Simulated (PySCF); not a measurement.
The cost of calculations on C8H16BN

C8H16BN (SMILES CC#CC1CC[BH2-][N+]1(C)C) has 26 atoms, and is taken here as neutral and with spin multiplicity 1. An NMR calculation at the PBE0/pcSseg-1 level (250 basis functions) needed 62 s in PySCF, on 1 thread of an Arm Neoverse V1. Every run below took under five minutes.

Neighbour distances include: C–N 1.47 to 1.50 Å, C–C 1.21 to 1.54 Å, B–N 1.65 Å, B–C 1.63 Å. NMR calculations, run with PySCF 2.14.0 (with in-house routines). Settings: pcSseg-1 (250 functions); density fitting. Each one ran with 1 thread of an Arm Neoverse V1.

Method  Mean C shielding (ppm)  Mean H shielding (ppm)  HOMO–LUMO gap (eV)  Wall time  Notes
PBE0    137.3                   29.18                   7.79                62 s       also field gradients
WP04    125.4                   29.59                   6.94                69 s

No cost ratio is given, since the runs differ in settings.

Times are wall-clock times, each measured once on a host shared with other jobs, which makes it rough. Results belong to these settings; their convergence is not shown here.
